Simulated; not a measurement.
NH6: results and run times by method

NH6 (SMILES [H][H].[NH4+]) has 7 atoms, and is taken here with a charge of +1 and with spin multiplicity 1. A run at the CCSD(T)/def2-TZVPPD level (139 basis functions) took 3.2 s, on 2 threads of an Arm Neoverse V2. Every run below took under ten seconds.

Neighbour distances: N–H 1.02 to 1.03 Å, H–H 0.75 Å. No bond of normal length joins NH4 and H2, which come within 1.93 Å. Single points, run with an electronic-structure code. Hardware for each run: 2 threads of an Arm Neoverse V2.

Method     Basis                        Energy (hartree)  Correlation energy (hartree)  Wall time  Notes
BLYP-D4    def2-TZVPPD (139 functions)  −58.07260         –                             0.60 s
PBE-D4     def2-TZVPPD (139 functions)  −58.02078         –                             0.55 s
B97M-V     def2-TZVPPD (139 functions)  −58.08760         –                             2.4 s
r²SCAN-D4  def2-TZVPPD (139 functions)  −58.06442         –                             1.0 s
HF         STO-3G (11 functions)        −56.98322         –                             0.05 s
B3LYP-D4   def2-TZVPPD (139 functions)  −58.11235         –                             0.70 s
HSE06-D4   def2-TZVPPD (139 functions)  −58.02684         –                             0.75 s
ωB97M-V    def2-TZVPPD (139 functions)  −58.05225         –                             2.1 s
B2PLYP     def2-TZVPPD (139 functions)  −58.04898         –                             1.1 s      1 frozen orbital
MP2        def2-QZVPPD (261 functions)  −57.98297         −0.27898                      2.6 s      1 frozen orbital
CCSD(T)    def2-TZVPPD (139 functions)  −57.99327         −0.29246                      3.2 s      1 frozen orbital

At the same numerical settings on the same kind of machine, ωB97M-V/def2-TZVPPD took about as long as B97M-V/def2-TZVPPD, B2PLYP/def2-TZVPPD about 0.47 times as long and CCSD(T)/def2-TZVPPD about 1.3 times as long. A ratio under one can come from fewer iterations or a quieter host. No ratio to B97M-V/def2-TZVPPD is drawn for B3LYP-D4/def2-TZVPPD, HSE06-D4/def2-TZVPPD or MP2/def2-QZVPPD, because of different settings or a very short run.

The CCSD(T)/def2-TZVPPD run was launched with:
    dft run in.yaml --threads 2 --pin off --events-out ev --progress --plain --max-ram 5222MiB

Times are wall-clock times, each measured once on a shared host, where other jobs can slow it. The program was a development build of December 2026, and later builds may differ in speed. Unless noted, its times include a search for a lower state from other starts. Results belong to these settings; their convergence is not shown here.
